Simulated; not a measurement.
# What r²SCAN and CCSD(T) cost for C5H6O3S

C5H6O3S (SMILES O=C1CC=CS(=O)(=O)C1) has 15 atoms, and is taken here as neutral and with spin multiplicity 1. A run at the CCSD(T)/def2-SVP level (160 basis functions) took 2.7 min, on 2 threads of an Intel Xeon at 2.7 GHz. Every run below took under five minutes.

Neighbour distances include: S–O 1.46 Å, C–S 1.77 to 1.80 Å, C–O 1.20 Å, C–C 1.33 to 1.52 Å. Single points, computed with an electronic-structure code. Each one ran with 2 threads of an Intel Xeon at 2.7 GHz.

| Method | Basis | Energy (hartree) | Correlation energy (hartree) | HOMO–LUMO gap (eV) | Dipole (D) | Wall time | Notes |
| --- | --- | --- | --- | --- | --- | --- | --- |
| PBE0 | def2-SVPD (244 functions) | −816.91263 | – | 6.39 | 5.61 | 23 s | also forces |
| MP2 | def2-TZVPP (374 functions) | −816.75477 | −1.68632 | – | – | 38 s | 13 frozen orbitals |
| CCSD(T) | def2-SVP (160 functions) | −815.82343 | −1.44629 | – | – | 2.7 min | 13 frozen orbitals |

No ratio to PBE0/def2-SVPD is drawn for MP2/def2-TZVPP or CCSD(T)/def2-SVP, since the runs differ in settings.

Another geometry was used too. Neighbour distances include: S–O 1.43 Å, C–S 1.79 to 1.84 Å, C–O 1.20 Å, C–C 1.32 to 1.52 Å. Single point, computed with an electronic-structure code. Settings: def2-SVP (160 functions); no search from other starts. r²SCAN-D4 took 4.8 s on 2 threads of an Intel Xeon at 2.7 GHz. Result: energy −817.22243 hartree, HOMO–LUMO gap 4.23 eV.

The CCSD(T)/def2-SVP run was launched with `dft run input.yaml --threads 2 --pin off --max-ram 5220MiB --events-out events.jsonl --progress --plain --runs-dir runs`.

Each time is the wall time of a single run on a shared host, where other jobs can slow it. The program was a development build of December 2026, and later builds may differ in speed. Unless noted, its times include a search for a lower state from other starts. Results belong to these settings; their convergence is not shown here.
